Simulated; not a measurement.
# What PBE and CCSDT(Q) cost for Ge2O

Ge2O has 3 atoms, and is taken here as neutral and with spin multiplicity 3, which need not be its ground state. A run at the CCSDT(Q)/cc-pVDZ level (68 basis functions) took 1.9 min, on 1 thread of an Arm Neoverse V1. Every run below took under five minutes.

Neighbour distances: Ge–Ge 2.38 Å, Ge–O 1.63 Å. Single points, computed with an electronic-structure code. Settings: cc-pVDZ (68 functions); unrestricted. Each run used 1 thread of an Arm Neoverse V1.

| Method | Energy (hartree) | Correlation energy (hartree) | Wall time | Notes |
| --- | --- | --- | --- | --- |
| BLYP | −4229.25468 | – | 3.3 s |  |
| PBE | −4228.43570 | – | 3.5 s |  |
| r²SCAN | −4229.07152 | – | 7.5 s |  |
| HF | −4225.48262 | – | 6.0 s |  |
| B3LYP | −4229.21593 | – | 4.6 s |  |
| PBE0 | −4228.52116 | – | 4.3 s |  |
| ωB97M-V | −4228.87709 | – | 19 s |  |
| B2PLYP | −4228.23778 | – | 10 s | 29 frozen orbitals |
| MP2 | −4225.81904 | −0.33641 | 15 s | 29 frozen orbitals |
| RPA@PBE | −4225.96596 | −0.54064 | 6.0 s | 29 frozen orbitals |
| CCSD(T) | −4225.84763 | −0.36501 | 49 s | 29 frozen orbitals |
| CCSDT(Q) | −4225.85208 | −0.36944 | 1.9 min | 29 frozen orbitals |

No ratio to PBE is drawn for the higher levels, because of different settings or searches for a lower state. CCSDT(Q) lies 4.45 millihartree below CCSD(T).

The CCSDT(Q) run was launched with `dft run in.yaml --threads 1 --pin off --events-out ev --progress --plain --max-ram 2393MiB`.

Each time is the wall time of a single run on a host shared with other jobs, which makes it rough. The program was a development build of December 2026, and later builds may differ in speed. Unless noted, its times include a search for a lower state from other starts. Results belong to these settings; their convergence is not shown here.
